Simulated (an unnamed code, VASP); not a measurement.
# How long does r²SCAN take for CdPbS3?

The system is a crystal of composition CdPbS3. A relaxation of cell and atoms at the r²SCAN+rVV10 level (10 atoms, 6×6×2 k mesh) took 2.4 min in the unnamed code, on 4 threads of an Arm Neoverse V2.

Starting cell: 10 atoms, space group Cmcm, edges of 6.238, 6.238 and 9.771 Å, angles of 90°, 90° and 145.2°, 21.73 Å³ per atom. Relaxation of cell and atoms, computed with the unnamed code. Settings: plane waves to 500 eV with PAW; a 6×6×2 k mesh; no spin polarisation. r²SCAN+rVV10 took 2.4 min on 4 threads of an Arm Neoverse V2. Result: relaxed volume 22.05 Å³/atom, no gap.

The cell is the same as at the start above. Single point with forces and stress, run with VASP 6.6.1. Settings: plane waves to 500 eV with PAW (Cd, Pb_d, S); a 6×6×2 k mesh; no spin polarisation; PBEsol. Result: no gap, pressure 0.2 GPa, largest force 0.047 eV/Å.

The r²SCAN+rVV10 run was launched with `dft run input.yaml --threads 4 --pin off --max-ram 4608MiB --backend cpu --events-out ev --progress --plain --runs-dir out`.

Times are wall-clock times, each measured once on a host shared with other jobs, which makes it rough. The unnamed code was a development build of December 2026, and later builds may differ in speed. Results belong to these settings; their convergence is not shown here.
